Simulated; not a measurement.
# CH2BrClO at 11 levels of theory: results, times and hardware

CH2BrClO (SMILES OC(Cl)Br) has 6 atoms, and is taken here as neutral and with spin multiplicity 1. A run at the CCSD(T)/def2-TZVPP level (180 basis functions) needed 97 s, on 2 threads of an Arm Neoverse V2. Every run below took under five minutes.

Neighbour distances include: C–Br 1.97 Å, C–Cl 1.78 Å, C–O 1.35 Å, O–H 0.97 Å. Single points, run with an electronic-structure code. Hardware for each run: 2 threads of an Arm Neoverse V2.

| Method | Basis | Energy (hartree) | Correlation energy (hartree) | HOMO–LUMO gap (eV) | Dipole (D) | Wall time | Notes |
| --- | --- | --- | --- | --- | --- | --- | --- |
| BLYP-D4 | def2-TZVPP (180 functions) | −3148.95375 | – | 4.92 | – | 2.5 s |  |
| revPBE-D4 | def2-TZVPP (180 functions) | −3148.62580 | – | 5.04 | – | 2.1 s |  |
| B97M-V | def2-TZVPP (180 functions) | −3148.34042 | – | 5.71 | – | 9.5 s |  |
| r²SCAN-D4 | def2-TZVPP (180 functions) | −3148.84533 | – | 5.51 | 1.00 | 6.0 s | also forces |
| BHLYP-D4 | def2-TZVPP (180 functions) | −3148.87798 | – | 9.63 | – | 3.7 s |  |
| HSE06-D4 | def2-TZVPP (180 functions) | −3148.36984 | – | 6.58 | – | 4.3 s |  |
| PBE0-D4 | def2-TZVPP (180 functions) | −3148.37859 | – | 7.37 | – | 3.8 s |  |
| B2PLYP | def2-TZVPP (180 functions) | −3148.35066 | – | – | – | 6.0 s | 16 frozen orbitals |
| MP2 | def2-QZVPP (333 functions) | −3147.17167 | −1.24532 | – | – | 20 s | 16 frozen orbitals |
| RPA@PBE | def2-TZVPP (180 functions) | −3147.15773 | −1.35132 | – | – | 4.9 s | 16 frozen orbitals |
| CCSD(T) | def2-TZVPP (180 functions) | −3146.79644 | −0.93746 | – | – | 97 s | 16 frozen orbitals |

On like hardware and at like settings, B2PLYP/def2-TZVPP took about 2.4 times as long as BLYP-D4/def2-TZVPP, RPA@PBE/def2-TZVPP about 2.0 times and CCSD(T)/def2-TZVPP about 39 times. No ratio to BLYP-D4/def2-TZVPP is drawn for r²SCAN-D4/def2-TZVPP or MP2/def2-QZVPP, since the runs differ in settings.

The CCSD(T)/def2-TZVPP run was launched with `dft run in.yaml --threads 2 --pin off --events-out ev --progress --plain --max-ram 4352MiB`.

Each time is the wall time of a single run on a shared host, where other jobs can slow it. The program was a development build of December 2026, and later builds may differ in speed. Unless noted, its times include a search for a lower state from other starts. Results belong to these settings; their convergence is not shown here.
